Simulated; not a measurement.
# GeNH7: results and run times by method

GeNH7 has 9 atoms, and is taken here as neutral and with spin multiplicity 1. A geometry optimisation at the PBE0-D4/def2-mTZVP level (76 basis functions) needed 35 s, on 1 thread of an Arm Neoverse V1.

Neighbour distances at the start: Ge–N 1.88 Å, Ge–H 1.54 Å, N–H 1.01 Å, H–H 0.71 Å. No bond of normal length joins GeNH5 and H2, which come within 2.09 Å. Geometry optimisation, run with an electronic-structure code. Settings: def2-mTZVP (76 functions). PBE0-D4 took 35 s on 1 thread of an Arm Neoverse V1. Result: energy −2135.60611 hartree, dipole 1.20 D.

Neighbour distances at the start: Ge–N 1.89 Å, Ge–H 1.55 Å, N–H 1.02 Å, H–H 0.71 Å. No bond of normal length joins GeNH5 and H2, which come within 2.08 Å. Geometry optimisation, computed with an electronic-structure code. Settings: def2-TZVP (121 functions). PBE-D4 took 12 s on 4 threads of an Arm Neoverse V1. Result: energy −2135.55961 hartree, dipole 1.05 D.

The PBE0-D4/def2-mTZVP run was launched with `dft run input.yaml --threads 1 --pin off --max-ram 2048MiB --backend cpu --events-out ev --progress --plain --runs-dir out`.

Times are wall-clock times, each measured once on a host shared with other jobs, which makes it rough. The times of the program are those of a development build of December 2026. Unless noted, its times include a search for a lower state from other starts. Results belong to these settings; their convergence is not shown here.
